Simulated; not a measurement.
# What HF and r²SCAN cost for C3H4Al

C3H4Al (SMILES [CH]C#[C][AlH3-]) has 8 atoms, and is taken here with a charge of −1 and with spin multiplicity 1. A run at the r²SCAN-D4/def2-SVPD level (116 basis functions) needed 3.6 s, on 2 threads of an Intel Xeon at 2.5 GHz (Skylake/Cascade Lake). Every run below took under ten seconds.

Neighbour distances: Al–C 2.01 Å, C–C 1.26 to 1.32 Å, Al–H 1.61 to 1.62 Å, C–H 1.09 Å. Single points, run with an electronic-structure code. Hardware for each run: 2 threads of an Intel Xeon at 2.5 GHz (Skylake/Cascade Lake).

| Method | Basis | Energy (hartree) | HOMO–LUMO gap (eV) | Wall time | Notes |
| --- | --- | --- | --- | --- | --- |
| r²SCAN-D4 | def2-SVPD (116 functions) | −358.76686 | 0.74 | 3.6 s | no search from other starts |
| HF | STO-3G (28 functions) | −353.22181 | – | 0.37 s |  |

No ratio is drawn from the two times, since the runs differ in settings.

The r²SCAN-D4/def2-SVPD run was launched with `dft run input.yaml --threads 2 --pin off --max-ram 4350MiB --events-out events.jsonl --progress --plain --runs-dir runs`.

Each time is the wall time of a single run on a shared host, where other jobs can slow it. The times of the program are those of a development build of December 2026. Unless noted, its times include a search for a lower state from other starts. The results hold for the settings shown, and need not be converged.
